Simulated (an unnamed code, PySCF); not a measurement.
C6H12O at 4 levels of theory: results, times and hardware

C6H12O (SMILES C=CC(CC)OC) has 19 atoms, and is taken here as neutral and with spin multiplicity 1. A run at the CCSD(T)/def2-SVP level (158 basis functions) finished in 2.8 min in the unnamed code, on 2 threads of an Intel Xeon at 2.5 GHz (Skylake/Cascade Lake).

Neighbour distances: C–O 1.40 to 1.42 Å, C–C 1.33 to 1.53 Å, C–H 1.09 to 1.11 Å. Single points, run with the unnamed code. Each run used 2 threads of an Intel Xeon at 2.5 GHz (Skylake/Cascade Lake).

Method   Basis                       Energy (hartree)  Correlation energy (hartree)  Wall time  Notes
MP2      def2-TZVPP (385 functions)  −310.40177        −1.26210                      60 s       7 frozen orbitals
CCSD(T)  def2-SVP (158 functions)    −309.93550        −1.14156                      2.8 min    7 frozen orbitals

No cost ratio is given, since the runs differ in settings.

Another geometry was used too. Neighbour distances: C–O 1.40 to 1.42 Å, C–C 1.32 to 1.53 Å, C–H 1.08 to 1.10 Å. TDDFT calculation with polarisability, computed with PySCF 2.14.0 (with in-house routines). Settings: def2-SVPD (239 functions); density fitting; PBE0 (6 singlets and 2 triplets). Result: lowest singlet excitation 6.23 eV, HOMO–LUMO gap 7.56 eV.

Another geometry was used too. Neighbour distances: C–O 1.40 to 1.42 Å, C–C 1.32 to 1.54 Å, C–H 1.08 to 1.11 Å. Single point, run with the unnamed code. Settings: def2-SVP (158 functions); no search from other starts. r²SCAN-D4 took 6.9 s on 2 threads of an Intel Xeon at 2.5 GHz (Skylake/Cascade Lake). Result: energy −310.62759 hartree, HOMO–LUMO gap 5.45 eV.

The CCSD(T)/def2-SVP run was launched with:
    dft run input.yaml --threads 2 --pin off --max-ram 5220MiB --events-out events.jsonl --progress --plain --runs-dir runs

Each time is the wall time of a single run on a shared host, where other jobs can slow it. The times of the unnamed code are those of a development build of December 2026. Unless noted, its times include a search for a lower state from other starts. The results hold for the settings shown, and need not be converged.
